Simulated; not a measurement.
# The cost of calculations on CH4B2

CH4B2 has 7 atoms, and is taken here with a charge of +1 and with spin multiplicity 2. A run at the CCSD(T)/def2-TZVPP level (149 basis functions) finished in 23 s, on 2 threads of an AMD EPYC 9B14.

Neighbour distances: B–C 1.46 to 1.60 Å, B–B 1.54 Å, C–H 1.09 to 1.15 Å, B–H 1.18 to 1.43 Å. Single points, run with an electronic-structure code. Settings: unrestricted. Hardware for each run: 2 threads of an AMD EPYC 9B14.

| Method | Basis | Energy (hartree) | Correlation energy (hartree) | Wall time | Notes |
| --- | --- | --- | --- | --- | --- |
| PBE-D4 | def2-TZVPP (149 functions) | −89.64639 | – | 2.3 s |  |
| r²SCAN-D4 | def2-TZVPP (149 functions) | −89.72815 | – | 3.3 s |  |
| B3LYP-D4 | def2-TZVPP (149 functions) | −89.79914 | – | 2.0 s |  |
| PBE0-D4 | def2-TZVPP (149 functions) | −89.66329 | – | 1.9 s |  |
| ωB97M-V | def2-TZVPP (149 functions) | −89.72738 | – | 11 s |  |
| B2PLYP | def2-TZVPP (149 functions) | −89.68995 | – | 3.5 s | 3 frozen orbitals |
| MP2 | def2-QZVPP (291 functions) | −89.52696 | −0.36008 | 16 s | 3 frozen orbitals |
| CCSD(T) | def2-TZVPP (149 functions) | −89.54925 | −0.38683 | 23 s | 3 frozen orbitals |

No ratio to PBE-D4/def2-TZVPP is drawn for the higher levels, because of different settings or searches for a lower state.

The CCSD(T)/def2-TZVPP run was launched with `dft run in.yaml --threads 2 --pin off --events-out ev --progress --plain --max-ram 4352MiB`.

Times are wall-clock times, each measured once on a shared host, where other jobs can slow it. The program was a development build of December 2026, and later builds may differ in speed. Unless noted, its times include a search for a lower state from other starts. The results hold for the settings shown, and need not be converged.
